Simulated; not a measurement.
The cost of calculations on CFSi

CFSi has 3 atoms, and is taken here as neutral and with spin multiplicity 4, which need not be its ground state. A run at the CCSD(T)/def2-QZVPP level (184 basis functions) finished in 18 s, on 4 threads of an Arm Neoverse V2. Every run below took under a minute.

Neighbour distances: Si–C 1.69 Å, C–F 1.28 Å. Single points, computed with an electronic-structure code.

Method         Basis                       Energy (hartree)  Correlation energy (hartree)  Wall time  Hardware                                            Notes
LDA            cc-pVDZ (46 functions)      −425.03246        –                             2.1 s      1 thread, Arm Neoverse V2                           unrestricted
PBE            cc-pVDZ (46 functions)      −426.89982        –                             3.2 s      1 thread, Arm Neoverse V2                           unrestricted
r²SCAN         cc-pVDZ (46 functions)      −427.09885        –                             8.0 s      1 thread, Arm Neoverse V2                           unrestricted
HF             cc-pVDZ (46 functions)      −426.03400        –                             0.45 s     1 thread, Arm Neoverse V2                           unrestricted
B3LYP          cc-pVDZ (46 functions)      −427.20397        –                             1.5 s      1 thread, Arm Neoverse V2                           unrestricted
PBE0           cc-pVDZ (46 functions)      −426.92750        –                             1.3 s      1 thread, Arm Neoverse V2                           unrestricted
ωB97M-V        cc-pVDZ (46 functions)      −427.13178        –                             4.7 s      1 thread, Arm Neoverse V2                           unrestricted
B2PLYP         cc-pVDZ (46 functions)      −426.94858        –                             1.6 s      1 thread, Arm Neoverse V2                           7 frozen orbitals; unrestricted
RPA@PBE        cc-pVDZ (46 functions)      −426.55353        −0.55170                      6.0 s      1 thread, Arm Neoverse V2                           7 frozen orbitals; unrestricted
MRCISD+Q(7,6)  STO-3G (19 functions)       −420.89556        –                             2.0 s      1 thread, Arm Neoverse V2                           frozen core; restricted open-shell; density fitting
CCSD(T)        cc-pVDZ (46 functions)      −426.39777        −0.36377                      2.4 s      1 thread, Arm Neoverse V2                           7 frozen orbitals; unrestricted
CCSD(T)        cc-pVTZ (94 functions)      −426.56086        −0.46670                      19 s       1 × NVIDIA H100 + 2 threads, AMD EPYC 7R13 (Zen 3)  7 frozen orbitals; unrestricted; also forces
CCSD(T)        def2-QZVPP (184 functions)  −426.61307        −0.49992                      18 s       4 threads, Arm Neoverse V2                          7 frozen orbitals; unrestricted
CCSDT(Q)       cc-pVDZ (46 functions)      −426.39982        −0.36582                      37 s       1 thread, Arm Neoverse V2                           7 frozen orbitals; unrestricted

No ratio to PBE/cc-pVDZ is drawn for the higher levels, because of different hardware or settings or searches for a lower state. CCSDT(Q)/cc-pVDZ lies 2.05 millihartree below CCSD(T)/cc-pVDZ.

Another geometry was used too. Neighbour distances: Si–C 1.90 Å, C–F 1.30 Å. Single points, run with an electronic-structure code. Settings: cc-pVDZ (46 functions); unrestricted. Hardware for each run: 1 thread of an Arm Neoverse V1.

Method  Energy (hartree)  Correlation energy (hartree)  Wall time  Notes
PBE     −426.95926        –                             2.0 s
MP2     −426.41316        −0.32936                      0.99 s     7 frozen orbitals

No cost ratio is given, because of searches for a lower state.

The CCSD(T)/def2-QZVPP run was launched with:
    dft run in.yaml --threads 4 --pin off --events-out ev --progress --plain --max-ram 9574MiB

Each time is the wall time of a single run on a host shared with other jobs, which makes it rough. Other jobs may have used the GPU too. The program was a development build of December 2026, and later builds may differ in speed. Unless noted, its times include a search for a lower state from other starts. Results belong to these settings; their convergence is not shown here.
